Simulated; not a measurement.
The cost of calculations on MnNH2

MnNH2 has 4 atoms, and is taken here with a charge of +1 and with spin multiplicity 4, which need not be its ground state. A run at the CCSDT(Q)/STO-3G level (25 basis functions) needed 15 s, on 1 thread of an AMD EPYC 7B13 (Zen 3).

Neighbour distances: Mn–N 1.81 Å, N–H 1.01 Å. Single points, computed with an electronic-structure code. Settings: unrestricted. Hardware for each run: 1 thread of an AMD EPYC 7B13 (Zen 3).

Method    Basis                    Energy (hartree)  Correlation energy (hartree)  Wall time  Notes
PBE       def2-SVP (55 functions)  −1206.13772       –                             73 s
r²SCAN    def2-SVP (55 functions)  −1206.38874       –                             3.6 min    also forces
HF        def2-SVP (55 functions)  −1204.97712       –                             4.4 s
B3LYP     def2-SVP (55 functions)  −1206.46353       –                             83 s
BHLYP     def2-SVP (55 functions)  −1206.38071       –                             52 s
ωB97X-V   def2-SVP (55 functions)  −1206.26693       –                             2.1 min
B2PLYP    def2-SVP (55 functions)  −1206.08390       –                             75 s       10 frozen orbitals
RPA@PBE   def2-SVP (55 functions)  −1205.35946       −0.51221                      79 s       10 frozen orbitals
CCSD(T)   def2-SVP (55 functions)  −1205.22756       −0.25044                      50 s       10 frozen orbitals; also forces
CCSDT(Q)  STO-3G (25 functions)    −1192.51853       −0.10322                      15 s       10 frozen orbitals

No ratio to PBE/def2-SVP is drawn for the higher levels, because of different settings or searches for a lower state. ⟨S²⟩ of the unrestricted determinant reaches 5.61, against 3.75 for a pure spin state. The T1 diagnostic reaches 0.097, so coupled cluster is less dependable here than usual.

The CCSDT(Q)/STO-3G run was launched with:
    dft run in.yaml --threads 1 --pin off --events-out ev --progress --plain --max-ram 2393MiB

Times are wall-clock times, each measured once on a host shared with other jobs, which makes it rough. The program was a development build of December 2026, and later builds may differ in speed. Unless noted, its times include a search for a lower state from other starts. The results hold for the settings shown, and need not be converged.
